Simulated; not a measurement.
# Timings for ZnSi17N23: PBE, HSE06 and more

The system is a supercell of composition ZnSi17N23 with a charge of +1 per cell. A run at the HSE06 level (41 atoms, 1×1×1 shifted k mesh) finished in 15 s, on 8 threads of an Intel Xeon Platinum 8488C (Sapphire Rapids), building on an earlier run. Every run below took under a minute.

Cell: 41 atoms, edges of 7.663, 7.663 and 8.778 Å, angles of 90°, 90° and 120°, 10.89 Å³ per atom. Single points with forces, run with an electronic-structure code. Settings: no spin polarisation. Each run used 8 threads of an Intel Xeon Platinum 8488C (Sapphire Rapids).
- PBE (plane waves to 420 eV with PAW (an earlier set); 2×2×2 shifted mesh; started from an earlier run; also populations and analysis of states): 4.5 s; gap 3.49 eV, largest force 0.221 eV/Å
- r²SCAN (plane waves to 500 eV with PAW (an earlier set); 1×1×1 shifted mesh): 3.2 s; gap 4.06 eV, largest force 0.169 eV/Å
- HSE06 (plane waves to 420 eV with PAW (an earlier set); 1×1×1 shifted mesh; started from an earlier run; also populations and analysis of states): 15 s; gap 5.05 eV, largest force 0.319 eV/Å

No ratio to PBE is drawn for r²SCAN or HSE06, since the runs differ in settings.

The HSE06 run was launched with `dft run input.yaml --threads 8 --pin off --max-ram 19783MiB --backend cpu --events-out ev --progress --plain --runs-dir out`.

Times are wall-clock times, each measured once on a host shared with other jobs, which makes it rough. The program was a development build of December 2026, and later builds may differ in speed. Gaps lie between the cell's highest filled and lowest empty level on the k mesh. The 1×1×1 mesh is coarse, and a denser one would cost more. Results belong to these settings; their convergence is not shown here.
